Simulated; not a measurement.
# C6H9MnO3S6 at 7 levels of theory: results, times and hardware

C6H9MnO3S6 has 25 atoms, and is taken here as neutral and with spin multiplicity 1. A run at the PBE0-D4/def2-TZVP level (600 basis functions) took 5.5 s, on one NVIDIA H100 GPU and 2 threads of an AMD EPYC 7R13 (Zen 3), building on an earlier run. Every run below took under ten seconds.

Neighbour distances: Mn–S 2.32 to 2.36 Å, C–S 1.70 Å, C–O 1.32 to 1.43 Å, C–H 1.10 Å. Single points, run with an electronic-structure code. Settings: no search from other starts. Hardware for each run: one NVIDIA H100 GPU and 2 threads of an AMD EPYC 7R13 (Zen 3).

| Method | Basis | Energy (hartree) | HOMO–LUMO gap (eV) | Wall time | Notes |
| --- | --- | --- | --- | --- | --- |
| PBE-D4 | def2-TZVP (600 functions) | −3998.51996 | – | 4.7 s | density fitting; started from an earlier run |
| revPBE-D4 | def2-TZVP (600 functions) | −3999.68493 | – | 3.3 s | density fitting; started from an earlier run |
| r²SCAN-D4 | def2-TZVP (600 functions) | −3999.82098 | 0.23 | 4.6 s | density fitting; started from an earlier run |
| HF | 6-31G (204 functions) | −3991.21015 | 11.25 | 2.3 s |  |
| CAM-B3LYP-D4 | def2-TZVP (600 functions) | −4000.13116 | 5.71 | 5.5 s | density fitting; started from an earlier run |
| PBE0-D4 | def2-TZVP (600 functions) | −3998.66717 | 3.22 | 5.5 s | density fitting; started from an earlier run |
| r²SCANh-D4 | def2-TZVP (600 functions) | −3999.74602 | 1.63 | 5.5 s | density fitting; started from an earlier run |

No ratio to PBE-D4/def2-TZVP is drawn for the higher levels, because of a start from an earlier run. A busy host probably lengthened the run of HF/6-31G.

The PBE0-D4/def2-TZVP run was launched with `dft run in.yaml --threads 2 --pin off --events-out ev --progress --plain --max-ram 22528MiB --backend cuda --devices 0, --max-vram 18GiB`.

Times are wall-clock times, each measured once on a shared host, where other jobs can slow it. Other jobs may have used the GPU too. The program was a development build of December 2026, and later builds may differ in speed. The results hold for the settings shown, and need not be converged.
